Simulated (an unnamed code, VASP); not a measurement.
# What PBE and HSE06 cost for ZnTlCl3

The system is a crystal of composition ZnTlCl3. A run at the HSE06 level (5 atoms, 4×4×4 k mesh) took 34 min in VASP, with 1 MPI rank on an AMD EPYC (Zen 5).

Cell: 5 atoms, space group Pm-3m, edges of 4.907 Å, angles of 90°, 23.63 Å³ per atom. Single points, computed with VASP 6.6.1. Settings: plane waves to 520 eV with PAW (Cl, Tl_d, Zn); no spin polarisation.
- PBE (6×6×6 mesh): 50 s with 1 MPI rank on an AMD EPYC (Zen 5); gap 1.64 eV, pressure 1.7 GPa
- r²SCAN (4×4×4 mesh; also fields on a grid): 45 s with 1 MPI rank on an Intel Xeon 6975P-C (Granite Rapids); gap 2.29 eV, pressure 0.0 GPa
- HSE06 (4×4×4 mesh; PRECFOCK = Fast): 34 min with 1 MPI rank on an AMD EPYC (Zen 5); gap 2.92 eV, pressure 1.0 GPa

No ratio to PBE is drawn for r²SCAN or HSE06, since the runs differ in hardware or settings. The times of r²SCAN and HSE06 include a first step with PBE, which took 10 s and 23 s.

Starting cell: 5 atoms, space group Pm-3m, edges of 4.854 Å, angles of 90°, 22.87 Å³ per atom. Relaxation of cell and atoms, run with the unnamed code. Settings: plane waves to 500 eV with PAW; a 6×6×6 k mesh; no spin polarisation; r²SCAN+rVV10. Result: relaxed volume 23.13 Å³/atom, gap 2.32 eV.

Each step of the HSE06 run was launched with `mpirun -np 1 vasp_std > vasp.out`.

Each time is the wall time of a single run on a host shared with other jobs, which makes it rough. The unnamed code was a development build of December 2026. Gaps are read on the k mesh, which can miss the band edges. Results belong to these settings; their convergence is not shown here.
